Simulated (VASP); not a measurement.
What PBE and r²SCAN cost for Re2Cl3

The system is a crystal of composition Re2Cl3. A run at the r²SCAN level (5 atoms, 6×6×4 k mesh) finished in 20 min in VASP, with 1 MPI rank on an Intel Xeon.

Cell: 5 atoms, space group Pmmm, edges of 4.855, 5.129 and 7.752 Å, angles of 90°, 38.60 Å³ per atom. Single points with forces and stress, run with VASP 6.6.1. Settings: a 6×6×4 k mesh; no spin polarisation.

Method  Basis                 Gap (eV)  Pressure (GPa)  Largest force (eV/Å)  Wall time  Hardware
PBE     PAW (Cl, Re), 600 eV  none      −0.2            0.775                 3.6 min    1 MPI rank, AMD EPYC (Zen 5)
r²SCAN  PAW (Cl, Re), 660 eV  none      −1.5            1.632                 20 min     1 MPI rank, Intel Xeon

No ratio is drawn from the two times, since the runs differ in hardware and settings. The forces show that the atoms are well away from equilibrium. The time of r²SCAN includes a first step with PBE, which took 5.5 min.

Each step of the r²SCAN run was launched with:
    mpirun -np 1 vasp_std > vasp.out

Each time is the wall time of a single run on a shared host, where other jobs can slow it. The results hold for the settings shown, and need not be converged.
